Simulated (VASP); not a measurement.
BeSe3 at 2 levels of theory: results, times and hardware

The system is a crystal of composition BeSe3. A run at the r²SCAN level (8 atoms, 3×3×12 k mesh) needed 20 min in VASP, with 1 MPI rank on an AMD EPYC (Zen 5).

Cell: 8 atoms, space group P6_3/mmc, edges of 11.815, 11.815 and 2.565 Å, angles of 90°, 90° and 120°, 38.75 Å³ per atom. Single points with forces and stress, computed with VASP 6.6.1. Settings: a 3×3×12 k mesh; no spin polarisation.

Method  Basis                 Gap (eV)  Pressure (GPa)  Largest force (eV/Å)  Wall time  Hardware
PBE     PAW (Be, Se), 520 eV  none      0.0             0.008                 4.2 min    1 MPI rank, Intel Xeon Platinum 8259CL (Cascade Lake)
r²SCAN  PAW (Be, Se), 660 eV  none      −0.5            0.041                 20 min     1 MPI rank, AMD EPYC (Zen 5)

No ratio is drawn from the two times, since the runs differ in hardware and settings. The time of r²SCAN includes a first step with PBE, which took 4.8 min.

Each step of the r²SCAN run was launched with:
    mpirun -np 1 vasp_std > vasp.out

Each time is the wall time of a single run on a host shared with other jobs, which makes it rough. Results belong to these settings; their convergence is not shown here.
